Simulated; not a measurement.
How long does PBE0 take for GeHI3?

GeHI3 has 5 atoms, and is taken here with a charge of +1 and with spin multiplicity 2. A run at the PBE0/def2-TZVPD level (240 basis functions) took 95 s, on 2 threads of an Arm Neoverse V2.

Neighbour distances: Ge–I 2.50 Å, Ge–H 1.53 Å. Single point, computed with an electronic-structure code. Settings: def2-mTZVP (147 functions); unrestricted; core potential. B3LYP5 took 23 s on 4 threads of an Arm Neoverse V2. Result: energy −2970.14472 hartree.

Another geometry was used too. Neighbour distances: Ge–I 2.51 Å, Ge–H 1.53 Å. Single point, run with an electronic-structure code. Settings: def2-TZVPD (240 functions); unrestricted; core potential. PBE0 took 95 s on 2 threads of an Arm Neoverse V2. Result: energy −2970.29165 hartree.

The PBE0/def2-TZVPD run was launched with:
    dft run input.yaml --threads 2 --pin off --max-ram 5220MiB --events-out events.jsonl --progress --plain --runs-dir runs

Each time is the wall time of a single run on a host shared with other jobs, which makes it rough. The program was a development build of December 2026, and later builds may differ in speed. Unless noted, its times include a search for a lower state from other starts. The results hold for the settings shown, and need not be converged.
